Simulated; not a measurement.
# What LDA and CCSD(T) cost for C3H4BF

C3H4BF (SMILES C=C1BC1F) has 9 atoms, and is taken here as neutral and with spin multiplicity 1. A run at the CCSD(T)/def2-TZVPP level (211 basis functions) needed 36 s, on 2 threads of an AMD EPYC 9B45 (Zen 5). Every run below took under a minute.

Neighbour distances include: C–F 1.37 Å, C–C 1.33 to 1.47 Å, B–C 1.50 to 1.55 Å, C–H 1.09 Å. Single points, computed with an electronic-structure code. Hardware for each run: 2 threads of an AMD EPYC 9B45 (Zen 5).

| Method | Basis | Energy (hartree) | Correlation energy (hartree) | HOMO–LUMO gap (eV) | Dipole (D) | Wall time | Notes |
| --- | --- | --- | --- | --- | --- | --- | --- |
| LDA | def2-TZVPP (211 functions) | −239.39722 | – | 2.77 | – | 0.65 s |  |
| revPBE-D4 | def2-TZVPP (211 functions) | −241.34961 | – | 2.90 | – | 0.95 s |  |
| B97M-V | def2-TZVPP (211 functions) | −241.38207 | – | 3.48 | – | 3.3 s |  |
| r²SCAN-D4 | def2-TZVPP (211 functions) | −241.27092 | – | 3.34 | 1.83 | 1.9 s | also forces |
| HSE06-D4 | def2-TZVPP (211 functions) | −241.11639 | – | 4.35 | – | 1.3 s |  |
| PBE0-D4 | def2-TZVPP (211 functions) | −241.12928 | – | 5.13 | – | 1.2 s |  |
| ωB97X-V | def2-TZVPP (211 functions) | −241.32334 | – | 9.66 | – | 3.3 s |  |
| B2PLYP | def2-TZVPP (211 functions) | −241.21238 | – | – | – | 2.5 s | 5 frozen orbitals |
| MP2 | def2-QZVPP (405 functions) | −240.92056 | −0.87764 | – | – | 9.5 s | 5 frozen orbitals |
| RPA@PBE | def2-TZVPP (211 functions) | −241.29683 | −1.31754 | – | – | 2.3 s | 5 frozen orbitals |
| CCSD(T) | def2-TZVPP (211 functions) | −240.91499 | −0.88247 | – | – | 36 s | 5 frozen orbitals |

At the same numerical settings on the same kind of machine, B2PLYP/def2-TZVPP took about 0.76 times as long as B97M-V/def2-TZVPP, RPA@PBE/def2-TZVPP about 0.69 times and CCSD(T)/def2-TZVPP about 11 times. A ratio under one can come from fewer iterations or a quieter host. No ratio to B97M-V/def2-TZVPP is drawn for MP2/def2-QZVPP, since the runs differ in settings.

The CCSD(T)/def2-TZVPP run was launched with `dft run in.yaml --threads 2 --pin off --events-out ev --progress --plain --max-ram 4352MiB`.

Each time is the wall time of a single run on a shared host, where other jobs can slow it. The times of the program are those of a development build of December 2026. Unless noted, its times include a search for a lower state from other starts. Results belong to these settings; their convergence is not shown here.
